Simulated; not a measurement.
# Al3Sb2N at 3 levels of theory: results, times and hardware

The system is a crystal of composition Al3Sb2N. A run at the HSE06 level (6 atoms, 6×6×6 k mesh) took 8.5 min, on 4 threads of an Arm Neoverse V1. Every run below took under ten minutes.

Cell: 6 atoms, space group I-4m2, edges of 8.586 Å, angles of 153.4°, 153.4° and 38°, 21.11 Å³ per atom. Single points with forces, stress and bands on a path, computed with an electronic-structure code. Settings: no spin polarisation. Each run used 4 threads of an Arm Neoverse V1.

| Method | Basis | k mesh | Gap (eV) | Pressure (GPa) | Largest force (eV/Å) | Wall time | Notes |
| --- | --- | --- | --- | --- | --- | --- | --- |
| PBE | PAW, 420 eV | 10×10×10 | none | 1.7 | 0.217 | 18 s |  |
| r²SCAN | PAW, 500 eV | 10×10×10 | none | 0.0 | 0.007 | 28 s |  |
| HSE06 | PAW, 420 eV | 6×6×6 | none | −0.5 | 0.026 | 8.5 min | also fields on a grid |

No ratio to PBE is drawn for r²SCAN or HSE06, since the runs differ in settings.

Starting cell: 6 atoms, space group I-4m2, edges of 8.678 Å, angles of 153.6°, 153.6° and 37.7°, 21.53 Å³ per atom. Relaxation of cell and atoms, run with an electronic-structure code. Settings: plane waves to 500 eV with PAW; an 8×8×8 k mesh; no spin polarisation. r²SCAN took 57 s on 4 threads of an Arm Neoverse V1. Result: relaxed volume 21.11 Å³/atom, no gap.

The HSE06 run was launched with `dft run input.yaml --threads 4 --pin off --max-ram 6451MiB --backend cpu --events-out ev --progress --plain --runs-dir out`.

Each time is the wall time of a single run on a host shared with other jobs, which makes it rough. The program was a development build of December 2026, and later builds may differ in speed. The results hold for the settings shown, and need not be converged.
